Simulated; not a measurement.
# What r²SCAN and CCSD(T) cost for C5H6N2O2

C5H6N2O2 (SMILES COc1n[nH]cc1C=O) has 15 atoms, and is taken here as neutral and with spin multiplicity 1. A run at the CCSD(T)/def2-SVP level (156 basis functions) finished in 2.7 min, on 2 threads of an Arm Neoverse V1.

Neighbour distances include: C–O 1.21 to 1.41 Å, N–N 1.35 Å, C–N 1.32 to 1.34 Å, C–C 1.39 to 1.46 Å. Single points, computed with an electronic-structure code. Each one ran with 2 threads of an Arm Neoverse V1.

| Method | Basis | Energy (hartree) | Correlation energy (hartree) | Wall time | Notes |
| --- | --- | --- | --- | --- | --- |
| MP2 | def2-TZVPP (363 functions) | −453.24485 | −1.65283 | 29 s | 9 frozen orbitals |
| CCSD(T) | def2-SVP (156 functions) | −452.50206 | −1.43083 | 2.7 min | 9 frozen orbitals |

No ratio is drawn from the two times, since the runs differ in settings.

Another geometry was used too. Neighbour distances include: C–O 1.20 to 1.41 Å, N–N 1.34 Å, C–N 1.32 to 1.34 Å, C–C 1.39 to 1.45 Å. Single point, run with an electronic-structure code. Settings: def2-SVP (156 functions); no search from other starts. r²SCAN-D4 took 4.5 s on 2 threads of an Arm Neoverse V1. Result: energy −453.47638 hartree, HOMO–LUMO gap 3.86 eV.

The CCSD(T)/def2-SVP run was launched with `dft run input.yaml --threads 2 --pin off --max-ram 5220MiB --events-out events.jsonl --progress --plain --runs-dir runs`.

Times are wall-clock times, each measured once on a host shared with other jobs, which makes it rough. The program was a development build of December 2026, and later builds may differ in speed. Unless noted, its times include a search for a lower state from other starts. The results hold for the settings shown, and need not be converged.
